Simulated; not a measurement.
# How long does CCSD(T) take for C2H5AlO?

C2H5AlO has 9 atoms, and is taken here with a charge of +1 and with spin multiplicity 2. A run at the CCSD(T)/def2-SVP level (85 basis functions) finished in 8.7 s, on 2 threads of an Arm Neoverse V1. Every run below took under ten seconds.

Neighbour distances include: Al–O 1.61 Å, Al–C 2.01 Å, C–C 1.47 Å, O–H 0.95 Å. Single points, computed with an electronic-structure code. Settings: unrestricted. Hardware for each run: 2 threads of an Arm Neoverse V1.

| Method | Basis | Energy (hartree) | Correlation energy (hartree) | Wall time | Notes |
| --- | --- | --- | --- | --- | --- |
| PBE0 | def2-TZVPD (202 functions) | −396.37789 | – | 7.2 s | also forces |
| MP2 | def2-TZVPP (205 functions) | −395.87551 | −0.61953 | 4.2 s | 8 frozen orbitals |
| CCSD(T) | def2-SVP (85 functions) | −395.53485 | −0.54884 | 8.7 s | 8 frozen orbitals |

No ratio to PBE0/def2-TZVPD is drawn for MP2/def2-TZVPP or CCSD(T)/def2-SVP, since the runs differ in settings.

Another geometry was used too. Neighbour distances include: Al–O 1.61 Å, Al–C 2.03 to 2.04 Å, C–C 1.53 Å, O–H 0.96 Å. Single point, run with an electronic-structure code. Settings: def2-SVP (85 functions); unrestricted; no search from other starts. r²SCAN-D4 took 2.4 s on 2 threads of an Arm Neoverse V1. Result: energy −396.28682 hartree.

The CCSD(T)/def2-SVP run was launched with `dft run input.yaml --threads 2 --pin off --max-ram 4350MiB --events-out events.jsonl --progress --plain --runs-dir runs`.

Each time is the wall time of a single run on a shared host, where other jobs can slow it. The times of the program are those of a development build of December 2026. Unless noted, its times include a search for a lower state from other starts. The results hold for the settings shown, and need not be converged.
